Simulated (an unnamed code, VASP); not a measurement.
# The cost of calculations on MgF2

The system is a crystal of composition MgF2. A run at the HSE06 level (12 atoms, 4×4×4 k mesh) needed 57 s in the unnamed code, on one NVIDIA H100 GPU and 2 threads of an AMD EPYC 7R13 (Zen 3).

Cell: 12 atoms, space group Pa-3, edges of 4.935 Å, angles of 90°, 10.02 Å³ per atom. Single points with forces, stress and bands on a path, run with the unnamed code. Settings: no spin polarisation. Hardware for each run: one NVIDIA H100 GPU and 2 threads of an AMD EPYC 7R13 (Zen 3).

| Method | Basis | k mesh | Gap (eV) | Pressure (GPa) | Largest force (eV/Å) | Wall time | Notes |
| --- | --- | --- | --- | --- | --- | --- | --- |
| PBE | PAW, 420 eV | 6×6×6 | 7.08 | 5.4 | 0.009 | 16 s |  |
| r²SCAN | PAW, 500 eV | 6×6×6 | 8.03 | 0.0 | 0.000 | 16 s |  |
| HSE06 | PAW, 420 eV | 4×4×4 | 9.40 | 1.2 | 0.013 | 57 s | also fields on a grid |
| PBE0 | PAW, 420 eV | 4×4×4 | 10.15 | 1.1 | 0.014 | 30 s |  |

No ratio to PBE is drawn for r²SCAN, HSE06 or PBE0, since the runs differ in settings.

Another cell: 12 atoms, space group Pa-3, edges of 4.937 Å, angles of 90°, 10.03 Å³ per atom. Single points with forces and stress, run with VASP 6.6.1. Settings: plane waves to 520 eV with PAW (F, Mg); a 4×4×4 k mesh; no spin polarisation.

| Method | Gap (eV) | Pressure (GPa) | Largest force (eV/Å) | Notes |
| --- | --- | --- | --- | --- |
| PBEsol | 6.86 | 0.2 | 0.001 |  |
| r²SCAN | 7.98 | −1.4 | 0.008 |  |
| HSE06 | 9.34 | 0.6 | 0.009 | PRECFOCK = Fast; also fields on a grid |

The gap is 2.48 eV wider with HSE06 than with PBEsol.

Starting cell: 12 atoms, space group Pa-3, edges of 5.012 Å, angles of 90°, 10.49 Å³ per atom. Relaxations of cell and atoms, run with the unnamed code. Settings: a 6×6×6 k mesh; no spin polarisation.

| Method | Basis | Relaxed volume (Å³/atom) | Gap (eV) | Wall time | Hardware |
| --- | --- | --- | --- | --- | --- |
| PBE | PAW (an earlier set), 420 eV | 10.52 | 6.72 | 3.6 s | 8 threads, Intel Xeon 6975P-C (Granite Rapids) |
| r²SCAN | PAW (an earlier set), 500 eV | 10.05 | 8.02 | 16 s | 8 threads, Intel Xeon Platinum 8488C (Sapphire Rapids) |

No ratio is drawn from the two times, since the runs differ in hardware and settings.

The r²SCAN (unnamed code, relaxation) run was launched with `dft run input.yaml --threads 8 --pin off --max-ram 22528MiB --backend cpu --events-out ev --progress --plain --runs-dir out`.

Times are wall-clock times, each measured once on a host shared with other jobs, which makes it rough. Other jobs may have used the GPU too. The times of the unnamed code are those of a development build of December 2026. Gaps are read on the k mesh, which can miss the band edges. The results hold for the settings shown, and need not be converged.
